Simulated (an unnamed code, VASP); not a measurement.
What r²SCAN cost for NOBr

The system is a crystal of composition NOBr. A relaxation of cell and atoms at the r²SCAN+rVV10 level (6 atoms, 6×6×4 k mesh) finished in 38 min in VASP, with 1 MPI rank on an Intel Xeon.

Starting cell: 6 atoms, space group P4/mmm, edges of 3.649, 3.649 and 6.928 Å, angles of 90°, 15.38 Å³ per atom. Relaxation of cell and atoms, computed with VASP 6.6.1. Settings: plane waves to 660 eV with PAW (Br, N, O); a 6×6×4 k mesh; no spin polarisation. r²SCAN+rVV10 took 38 min with 1 MPI rank on an Intel Xeon. Result: relaxed volume 14.70 Å³/atom, no gap.

The time of r²SCAN+rVV10 includes a first relaxation with PBE, which took 8.0 min.

Starting cell: 6 atoms, space group P1, edges of 3.693, 3.682 and 6.861 Å, angles of 90.7°, 88° and 89°, 15.54 Å³ per atom. Relaxation of cell and atoms, computed with the unnamed code. Further output: fields on a grid. Settings: plane waves to 420 eV with PAW; a 6×6×4 k mesh; no spin polarisation. PBEsol result: relaxed volume 21.02 Å³/atom, gap 0.16 eV.

Each step of the r²SCAN+rVV10 run was launched with:
    mpirun -np 1 vasp_std > vasp.out

Each time is the wall time of a single run on a shared host, where other jobs can slow it. Gaps are read on the k mesh, which can miss the band edges. The results hold for the settings shown, and need not be converged.
